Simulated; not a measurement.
# C2H6BBr: results and run times by method

C2H6BBr has 10 atoms, and is taken here as neutral and with spin multiplicity 1. A run at the CCSD(T)/def2-TZVPP level (225 basis functions) took 2.0 min, on 4 threads of an Arm Neoverse V1. Every run below took under five minutes.

Neighbour distances include: C–Br 2.03 Å, B–Br 2.28 Å, C–C 1.50 Å, B–C 1.56 Å. Single points, run with an electronic-structure code. Hardware for each run: 4 threads of an Arm Neoverse V1.

| Method | Basis | Energy (hartree) | Correlation energy (hartree) | HOMO–LUMO gap (eV) | Dipole (D) | Wall time | Notes |
| --- | --- | --- | --- | --- | --- | --- | --- |
| PBE-D4 | def2-TZVPP (225 functions) | −2678.31222 | – | 5.16 | 1.96 | 2.4 s | also forces |
| r²SCAN-D4 | def2-TZVPP (225 functions) | −2678.76943 | – | 5.73 | 2.03 | 4.8 s | also forces |
| B3LYP-D4 | def2-TZVPP (225 functions) | −2678.90318 | – | 6.95 | 1.97 | 4.2 s | also forces |
| PBE0-D4 | def2-TZVPP (225 functions) | −2678.42364 | – | 7.47 | – | 2.8 s |  |
| ωB97X-V | def2-TZVPP (225 functions) | −2678.58820 | – | 12.03 | – | 7.5 s |  |
| B2PLYP | def2-TZVPP (225 functions) | −2678.36274 | – | – | – | 5.5 s | 12 frozen orbitals |
| MP2 | def2-QZVPP (440 functions) | −2677.48769 | −1.08314 | – | – | 21 s | 12 frozen orbitals |
| CCSD(T) | def2-TZVPP (225 functions) | −2677.15517 | −0.80490 | – | – | 2.0 min | 12 frozen orbitals |

On like hardware and at like settings, r²SCAN-D4/def2-TZVPP took about 2.0 times as long as PBE-D4/def2-TZVPP, and B3LYP-D4/def2-TZVPP about 1.8 times. No ratio to PBE-D4/def2-TZVPP is drawn for the other higher levels, since the runs differ in settings.

The CCSD(T)/def2-TZVPP run was launched with `dft run in.yaml --threads 4 --pin off --events-out ev --progress --plain --max-ram 10444MiB`.

Each time is the wall time of a single run on a shared host, where other jobs can slow it. The program was a development build of December 2026, and later builds may differ in speed. Unless noted, its times include a search for a lower state from other starts. Results belong to these settings; their convergence is not shown here.
